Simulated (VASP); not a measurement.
# Pt4Sb6S8 at 2 levels of theory: results, times and hardware

The system is an interface cell of composition Pt4Sb6S8. A run at the r²SCAN+rVV10 level (18 atoms, 6×6×1 k mesh) took 2.2 h in VASP, with 1 MPI rank on an Intel Xeon.

Cell: 18 atoms, edges of 7.049, 7.049 and 22.310 Å, angles of 90°, 90° and 120°. Single points with forces and stress, computed with VASP 6.6.1. Settings: a 6×6×1 k mesh; no spin polarisation. Each one ran with 1 MPI rank on an Intel Xeon.

| Method | Basis | Gap (eV) | Largest force (eV/Å) | Wall time |
| --- | --- | --- | --- | --- |
| PBE | PAW (Pt, S, Sb), 400 eV | 0.63 | 0.382 | 43 min |
| r²SCAN+rVV10 | PAW (Pt, S, Sb), 440 eV | 0.73 | 0.128 | 2.2 h |

No ratio is drawn from the two times, since the runs differ in settings. The time of r²SCAN+rVV10 includes a first step with PBE, which took 47 min.

Each step of the r²SCAN+rVV10 run was launched with `mpirun -np 1 vasp_std > vasp.out`.

Each time is the wall time of a single run on a host shared with other jobs, which makes it rough. Gaps lie between the cell's highest filled and lowest empty level on the k mesh. The results hold for the settings shown, and need not be converged.
